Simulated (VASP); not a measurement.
# What PBE and r²SCAN cost for Fe

The system is a periodic cell of composition Fe. A run at the r²SCAN level (2 atoms, 14×14×9 k mesh) needed 9.0 min in VASP, with 1 MPI rank on an Intel Xeon.

Cell: 2 atoms, edges of 2.423, 2.423 and 3.710 Å, angles of 90°, 90° and 90.9°, 10.89 Å³ per atom. Single points with forces, stress and populations, run with VASP 6.6.1. Settings: spin-polarised.

| Method | Basis | k mesh | Gap (eV) | Pressure (GPa) | Net moment (μB) | Wall time | Hardware |
| --- | --- | --- | --- | --- | --- | --- | --- |
| PBE | PAW (Fe_sv), 690 eV | 12×12×8 | none | −3.0 | 0.00 | 3.0 min | 1 MPI rank, Intel Xeon Platinum 8488C (Sapphire Rapids) |
| PBEsol | PAW (Fe), 600 eV | 22×22×14 | none | −12.4 | 0.00 | 8.5 min | 1 MPI rank, AMD EPYC (Zen 5) |
| r²SCAN | PAW (Fe), 660 eV | 14×14×9 | none | 21.2 | 5.27 | 9.0 min | 1 MPI rank, Intel Xeon |

No ratio to PBE is drawn for r²SCAN, since the runs differ in hardware and settings. The time of r²SCAN includes a first step with PBE, which took 1.9 min.

Starting cell: 1 atom, space group I4/mmm, edges of 2.952 Å, angles of 107.7°, 107.7° and 113°, 19.75 Å³ per atom. Relaxation of cell and atoms, run with VASP 6.6.1. Further output: populations. Settings: plane waves to 660 eV with PAW (Fe); an 8×8×8 k mesh; spin-polarised. r²SCAN took 16 min with 1 MPI rank on an AMD EPYC 7R13 (Zen 3). Result: relaxed volume 11.88 Å³/atom, no gap, net moment 2.72 μB.

The time of r²SCAN includes a first relaxation with PBE, which took 2.3 min.

Each step of the r²SCAN (single point) run was launched with `mpirun -np 1 vasp_std > vasp.out`.

Times are wall-clock times, each measured once on a shared host, where other jobs can slow it. Results belong to these settings; their convergence is not shown here.
